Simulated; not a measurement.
# What PBE and PBE0 cost for Cu2Br2

Cu2Br2 has 4 atoms, and is taken here as neutral and with spin multiplicity 3, which need not be its ground state. A run at the PBE0-D4/def2-TZVP level (186 basis functions) needed 29 s, on 4 threads of an Arm Neoverse N1, building on an earlier run.

Neighbour distances: Cu–Br 2.25 to 2.66 Å, Cu–Cu 2.67 Å. Single points, run with an electronic-structure code. Settings: unrestricted; no search from other starts. Hardware for each run: 4 threads of an Arm Neoverse N1.

| Method | Basis | Energy (hartree) | Wall time | Notes |
| --- | --- | --- | --- | --- |
| PBE-D4 | def2-TZVP (186 functions) | −8428.18120 | 9.0 s | started from an earlier run |
| B97M-V | def2-TZVP (186 functions) | −8427.81995 | 37 s | started from an earlier run |
| r²SCAN-D4 | def2-TZVP (186 functions) | −8429.38227 | 24 s | started from an earlier run |
| HF | 6-31G (108 functions) | −8421.50755 | 9.0 s |  |
| B3LYP-D4 | 6-31G (108 functions) | −8428.18938 | 19 s |  |
| BHLYP-D4 | def2-TZVP (186 functions) | −8429.29297 | 35 s | started from an earlier run |
| PBE0-D4 | def2-TZVP (186 functions) | −8428.33946 | 29 s | started from an earlier run |

At the same numerical settings on the same kind of machine, B3LYP-D4/6-31G took about 2.1 times as long as HF/6-31G. No ratio to HF/6-31G is drawn for BHLYP-D4/def2-TZVP or PBE0-D4/def2-TZVP, since the runs differ in settings.

The PBE0-D4/def2-TZVP run was launched with `dft run in.yaml --threads 4 --pin off --events-out ev --progress --plain --max-ram 4787MiB`.

Times are wall-clock times, each measured once on a shared host, where other jobs can slow it. The program was a development build of December 2026, and later builds may differ in speed. The results hold for the settings shown, and need not be converged.
